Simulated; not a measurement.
# What PBE and PBE0 cost for B6O9

B6O9 has 15 atoms, and is taken here as neutral and with spin multiplicity 3, which need not be its ground state. A run at the PBE0-D4/def2-TZVP level (465 basis functions) took 2.1 min, on 4 threads of an Arm Neoverse V1. Every run below took under five minutes.

Neighbour distances: B–O 1.21 to 1.37 Å. Single points, computed with an electronic-structure code. Settings: def2-TZVP (465 functions); unrestricted; no search from other starts. Each one ran with 4 threads of an Arm Neoverse V1.
- PBE-D4 (started from an earlier run): 69 s; energy −825.97187 hartree
- r²SCAN-D4 (started from an earlier run): 91 s; energy −826.45964 hartree
- PBE0-D4: 2.1 min; energy −825.92909 hartree

No ratio to PBE-D4 is drawn for r²SCAN-D4 or PBE0-D4, because of different settings or a start from an earlier run.

The PBE0-D4 run was launched with `dft run in.yaml --threads 4 --pin off --events-out ev --progress --plain --max-ram 6963MiB`.

Times are wall-clock times, each measured once on a host shared with other jobs, which makes it rough. The program was a development build of December 2026, and later builds may differ in speed. Results belong to these settings; their convergence is not shown here.
